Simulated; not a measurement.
# C5H6N2S at 3 levels of theory: results, times and hardware

C5H6N2S (SMILES C=Cn1cc(S)cn1) has 14 atoms, and is taken here as neutral and with spin multiplicity 1. A run at the CCSD(T)/def2-SVP level (146 basis functions) needed 59 s, on 2 threads of an Arm Neoverse V2.

Neighbour distances include: C–S 1.77 Å, N–N 1.35 Å, C–N 1.32 to 1.40 Å, C–C 1.34 to 1.43 Å. Single points, run with an electronic-structure code. Each run used 2 threads of an Arm Neoverse V2.
- MP2 (def2-TZVPP, 343 functions; 12 frozen orbitals): 19 s; energy −700.69499 hartree, correlation energy −1.37417 hartree
- CCSD(T) (def2-SVP, 146 functions; 12 frozen orbitals): 59 s; energy −700.05923 hartree, correlation energy −1.21373 hartree

No ratio is drawn from the two times, since the runs differ in settings.

Another geometry was used too. Neighbour distances include: C–S 1.76 Å, N–N 1.33 Å, C–N 1.31 to 1.39 Å, C–C 1.32 to 1.41 Å. Single point, computed with an electronic-structure code. Settings: def2-SVP (146 functions); no search from other starts. r²SCAN-D4 took 3.9 s on 2 threads of an Arm Neoverse V2. Result: energy −701.24127 hartree, HOMO–LUMO gap 3.76 eV.

The CCSD(T)/def2-SVP run was launched with `dft run input.yaml --threads 2 --pin off --max-ram 5220MiB --events-out events.jsonl --progress --plain --runs-dir runs`.

Times are wall-clock times, each measured once on a shared host, where other jobs can slow it. The times of the program are those of a development build of December 2026. Unless noted, its times include a search for a lower state from other starts. Results belong to these settings; their convergence is not shown here.
